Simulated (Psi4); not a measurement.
The cost of calculations on MgHSCl

MgHSCl (SMILES [SH][Mg][Cl]) has 4 atoms, and is taken here as neutral and with spin multiplicity 3, which need not be its ground state. A run at the MP3/cc-pVTZ level (116 basis functions) finished in 1.9 min in Psi4, on 1 thread of an Intel Xeon Platinum 8259CL (Cascade Lake). Every run below took under five minutes.

Neighbour distances: Mg–Cl 2.18 Å, Mg–S 2.28 Å, S–H 1.35 Å. Single points, computed with Psi4 1.11. Settings: cc-pVTZ (116 functions); unrestricted.

Method      Energy (hartree)  Correlation energy (hartree)  Dipole (D)  Wall time  Hardware                                             Notes
BLYP        −1059.08292       –                             3.05        1.9 min    1 thread, AMD EPYC 7R43 (Zen 3)                      also forces
PBE         −1058.59497       –                             3.23        1.8 min    1 thread, AMD EPYC 7R43 (Zen 3)                      also forces
TPSS        −1059.14167       –                             3.60        3.0 min    1 thread, AMD EPYC 7R43 (Zen 3)                      also forces
B3LYP       −1059.13079       –                             4.86        33 s       1 thread, Intel Xeon 6975P-C (Granite Rapids)
PBE0        −1058.67837       –                             5.82        83 s       1 thread, Intel Xeon 6975P-C (Granite Rapids)        also forces
DSD-PBEP86  −1058.20615       –                             –           79 s       1 thread, Intel Xeon Platinum 8259CL (Cascade Lake)  11 frozen orbitals; density fitting for correlation
MP2         −1057.64909       −0.39624                      –           42 s       1 thread, Intel Xeon 6975P-C (Granite Rapids)        11 frozen orbitals
MP3         −1057.68929       −0.43644                      –           1.9 min    1 thread, Intel Xeon Platinum 8259CL (Cascade Lake)  11 frozen orbitals

At the same numerical settings on the same kind of machine, TPSS took about 1.6 times as long as BLYP. No ratio to BLYP is drawn for the other higher levels, since the runs differ in hardware or settings.

The MP3 run was launched with:
    psi4 -i clhmgs.in -o clhmgs.out -n 1

Times are wall-clock times, each measured once on a shared host, where other jobs can slow it. Results belong to these settings; their convergence is not shown here.
